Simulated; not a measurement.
# What PBE and B2PLYP cost for C12H24Cl3FeO3

C12H24Cl3FeO3 has 43 atoms, and is taken here with a charge of +1 and with spin multiplicity 5, which need not be its ground state. A run at the B2PLYP/def2-TZVP level (765 basis functions) needed 25 s, on one NVIDIA H100 GPU and 2 threads of an AMD EPYC 7R13 (Zen 3), building on an earlier run. Every run below took under a minute.

Neighbour distances include: Fe–Cl 2.27 Å, Fe–O 2.30 Å, C–O 1.45 to 1.46 Å, C–C 1.52 to 1.53 Å. Single points, computed with an electronic-structure code. Settings: def2-TZVP (765 functions); unrestricted; no search from other starts; density fitting. Each run used one NVIDIA H100 GPU and 2 threads of an AMD EPYC 7R13 (Zen 3).
- PBE-D4 (started from an earlier run): 15 s; energy −3340.24808 hartree
- r²SCAN-D4 (started from an earlier run): 22 s; energy −3341.39878 hartree
- BHLYP-D4 (started from an earlier run): 21 s; energy −3341.42377 hartree
- LC-ωPBE (started from an earlier run): 24 s; energy −3340.80672 hartree
- PBE0-D4: 29 s; energy −3340.39367 hartree
- B2PLYP (35 frozen orbitals; started from an earlier run): 25 s; energy −3340.60591 hartree

No ratio to PBE-D4 is drawn for the higher levels, because of different settings or a start from an earlier run. ⟨S²⟩ of the unrestricted determinant reaches 6.94, against 6.00 for a pure spin state.

The B2PLYP run was launched with `dft run in.yaml --threads 2 --pin off --events-out ev --progress --plain --max-ram 32768MiB --backend cuda --devices 0, --max-vram 18GiB`.

Times are wall-clock times, each measured once on a host shared with other jobs, which makes it rough. Other jobs may have used the GPU too. The program was a development build of December 2026, and later builds may differ in speed. The results hold for the settings shown, and need not be converged.
